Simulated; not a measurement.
# How long does PBE0 take for C17H6N2?

C17H6N2 (SMILES CN(C)C#CC#CC#CC#CC#CC#CC#CC#N) has 25 atoms, and is taken here as neutral and with spin multiplicity 3, which need not be its ground state. A run at the PBE0-D4/def2-TZVP level (625 basis functions) took 96 s, on 8 threads of an Arm Neoverse V1. Every run below took under five minutes.

Neighbour distances: C–N 1.18 to 1.46 Å, C–C 1.25 to 1.36 Å, C–H 1.10 to 1.11 Å. Single points, computed with an electronic-structure code. Settings: def2-TZVP (625 functions); unrestricted; no search from other starts; density fitting. Hardware for each run: 8 threads of an Arm Neoverse V1.
- PBE-D4 (started from an earlier run): 34 s; energy −759.84855 hartree
- PBE0-D4: 96 s; energy −759.81244 hartree

No cost ratio is given, since the runs differ in settings.

The PBE0-D4 run was launched with `dft run in.yaml --threads 8 --pin off --events-out ev --progress --plain --max-ram 19148MiB`.

Times are wall-clock times, each measured once on a host shared with other jobs, which makes it rough. The program was a development build of December 2026, and later builds may differ in speed. The results hold for the settings shown, and need not be converged.
